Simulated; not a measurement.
# The cost of calculations on C6H9B

C6H9B (SMILES BC1=CCCC=C1) has 16 atoms, and is taken here as neutral and with spin multiplicity 1. A run at the CCSD(T)/def2-SVP level (143 basis functions) needed 16 s, on 2 threads of an Intel Xeon 6975P-C (Granite Rapids).

Neighbour distances: C–C 1.34 to 1.54 Å, B–C 1.54 Å, C–H 1.09 to 1.11 Å, B–H 1.21 Å. Single points, run with an electronic-structure code. Each one ran with 2 threads of an Intel Xeon 6975P-C (Granite Rapids).

| Method | Basis | Energy (hartree) | Correlation energy (hartree) | Wall time | Notes |
| --- | --- | --- | --- | --- | --- |
| MP2 | def2-TZVPP (343 functions) | −258.24810 | −1.06858 | 12 s | 7 frozen orbitals |
| CCSD(T) | def2-SVP (143 functions) | −257.88976 | −0.98723 | 16 s | 7 frozen orbitals |

No cost ratio is given, since the runs differ in settings.

Another geometry was used too. Neighbour distances: C–C 1.33 to 1.53 Å, B–C 1.54 Å, C–H 1.08 to 1.10 Å, B–H 1.17 Å. Single point, computed with an electronic-structure code. Settings: def2-SVP (143 functions); no search from other starts. r²SCAN-D4 took 2.2 s on 2 threads of an Intel Xeon 6975P-C (Granite Rapids). Result: energy −258.49910 hartree, HOMO–LUMO gap 3.03 eV.

The CCSD(T)/def2-SVP run was launched with `dft run input.yaml --threads 2 --pin off --max-ram 5220MiB --events-out events.jsonl --progress --plain --runs-dir runs`.

Times are wall-clock times, each measured once on a shared host, where other jobs can slow it. The program was a development build of December 2026, and later builds may differ in speed. Unless noted, its times include a search for a lower state from other starts. The results hold for the settings shown, and need not be converged.
